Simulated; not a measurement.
The cost of calculations on C6H6OS

C6H6OS (SMILES O=CC1=CCC(S)=C1) has 14 atoms, and is taken here as neutral and with spin multiplicity 1. A run at the CCSD(T)/def2-SVP level (146 basis functions) finished in 83 s, on 2 threads of an Arm Neoverse V1. Every run below took under five minutes.

Neighbour distances include: C–S 1.75 Å, C–O 1.21 Å, C–C 1.36 to 1.51 Å, S–H 1.35 Å. Single points, run with an electronic-structure code. Each one ran with 2 threads of an Arm Neoverse V1.

Method   Basis                       Energy (hartree)  Correlation energy (hartree)  Wall time  Notes
MP2      def2-TZVPP (343 functions)  −704.52830        −1.35197                      29 s       12 frozen orbitals
CCSD(T)  def2-SVP (146 functions)    −703.88967        −1.19648                      83 s       12 frozen orbitals

No ratio is drawn from the two times, since the runs differ in settings.

Another geometry was used too. Neighbour distances include: C–S 1.75 Å, C–O 1.20 Å, C–C 1.35 to 1.50 Å, S–H 1.33 Å. Single point, computed with an electronic-structure code. Settings: def2-SVP (146 functions); no search from other starts. r²SCAN-D4 took 5.1 s on 2 threads of an Arm Neoverse V1. Result: energy −705.07205 hartree, HOMO–LUMO gap 2.74 eV.

The CCSD(T)/def2-SVP run was launched with:
    dft run input.yaml --threads 2 --pin off --max-ram 5220MiB --events-out events.jsonl --progress --plain --runs-dir runs

Times are wall-clock times, each measured once on a host shared with other jobs, which makes it rough. The program was a development build of December 2026, and later builds may differ in speed. Unless noted, its times include a search for a lower state from other starts. The results hold for the settings shown, and need not be converged.
